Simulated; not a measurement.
# Timings for Sn2H4O: PBE0 and CCSD(T)

Sn2H4O has 7 atoms, and is taken here as neutral and with spin multiplicity 1. A run at the CCSD(T)/def2-TZVP level (155 basis functions) needed 56 s, on 2 threads of an Arm Neoverse V2. Every run below took under a minute.

Neighbour distances: Sn–Sn 3.22 Å, Sn–O 2.20 to 2.21 Å, Sn–H 1.78 to 1.98 Å, O–H 0.97 Å. Single points, computed with an electronic-structure code. Settings: core potential. Hardware for each run: 2 threads of an Arm Neoverse V2.
- PBE0 (def2-TZVPD, 188 functions; also forces): 5.4 s; energy −506.20952 hartree, HOMO–LUMO gap 4.66 eV, dipole 0.91 D
- CCSD(T) (def2-TZVP, 155 functions; 9 frozen orbitals): 56 s; energy −504.84719 hartree, correlation energy −0.91278 hartree

No ratio is drawn from the two times, since the runs differ in settings.

The CCSD(T)/def2-TZVP run was launched with `dft run input.yaml --threads 2 --pin off --max-ram 4350MiB --events-out events.jsonl --progress --plain --runs-dir runs`.

Each time is the wall time of a single run on a shared host, where other jobs can slow it. The program was a development build of December 2026, and later builds may differ in speed. Unless noted, its times include a search for a lower state from other starts. The results hold for the settings shown, and need not be converged.
